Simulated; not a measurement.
# How long does r²SCAN take for C3H4F2O2S?

C3H4F2O2S (SMILES O=S1(=O)C(F)CC1F) has 12 atoms, and is taken here as neutral and with spin multiplicity 1. A run at the r²SCAN-D4/def2-SVP level (136 basis functions) took 1.9 s, on 4 threads of an Arm Neoverse V1. Every run below took under ten seconds.

Neighbour distances include: S–O 1.42 to 1.43 Å, C–S 1.87 Å, C–F 1.35 Å, C–C 1.53 Å. Single points, computed with an electronic-structure code. Each run used 4 threads of an Arm Neoverse V1.

| Method | Basis | Energy (hartree) | Wall time | Notes |
| --- | --- | --- | --- | --- |
| r²SCAN-D4 | def2-SVP (136 functions) | −864.20912 | 1.9 s | no search from other starts |
| HF | STO-3G (48 functions) | −851.07152 | 0.20 s |  |

No cost ratio is given, since the runs differ in settings.

The r²SCAN-D4/def2-SVP run was launched with `dft run input.yaml --threads 4 --pin off --max-ram 7830MiB --events-out events.jsonl --progress --plain --runs-dir runs`.

Each time is the wall time of a single run on a shared host, where other jobs can slow it. The program was a development build of December 2026, and later builds may differ in speed. Unless noted, its times include a search for a lower state from other starts. Results belong to these settings; their convergence is not shown here.
